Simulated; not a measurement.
HgS2 at 8 levels of theory: results, times and hardware

HgS2 has 3 atoms, and is taken here as neutral and with spin multiplicity 3, which need not be its ground state. A run at the CCSD(T)/def2-TZVPP level (143 basis functions) needed 2.1 min, on 2 threads of an Arm Neoverse V2, building on an earlier run.

Neighbour distances: Hg–S 2.29 Å. Single points, run with an electronic-structure code. Settings: unrestricted; no search from other starts; core potential; started from an earlier run. Hardware for each run: 2 threads of an Arm Neoverse V2.

Method     Basis                       Energy (hartree)  Correlation energy (hartree)  Wall time  Notes
PBE-D4     def2-TZVP (117 functions)   −949.57186        –                             2.5 s
r²SCAN-D4  def2-TZVP (117 functions)   −949.88099        –                             90 s
HSE06-D4   def2-TZVP (117 functions)   −949.56866        –                             14 s
LC-ωPBE    def2-TZVP (117 functions)   −949.64541        –                             33 s
ωB97M-V    def2-TZVP (117 functions)   −949.72999        –                             34 s
MP2        def2-TZVP (117 functions)   −948.33387        −0.72728                      2.2 s      10 frozen orbitals
RPA@PBE    def2-TZVP (117 functions)   −948.63844        −1.17227                      3.5 s      10 frozen orbitals
CCSD(T)    def2-TZVPP (143 functions)  −948.57297        −0.96539                      2.1 min    10 frozen orbitals

No ratio to PBE-D4/def2-TZVP is drawn for the higher levels, because of different settings or a start from an earlier run.

The CCSD(T)/def2-TZVPP run was launched with:
    dft run in.yaml --threads 2 --pin off --events-out ev --progress --plain --max-ram 4352MiB

Times are wall-clock times, each measured once on a host shared with other jobs, which makes it rough. The program was a development build of December 2026, and later builds may differ in speed. Results belong to these settings; their convergence is not shown here.
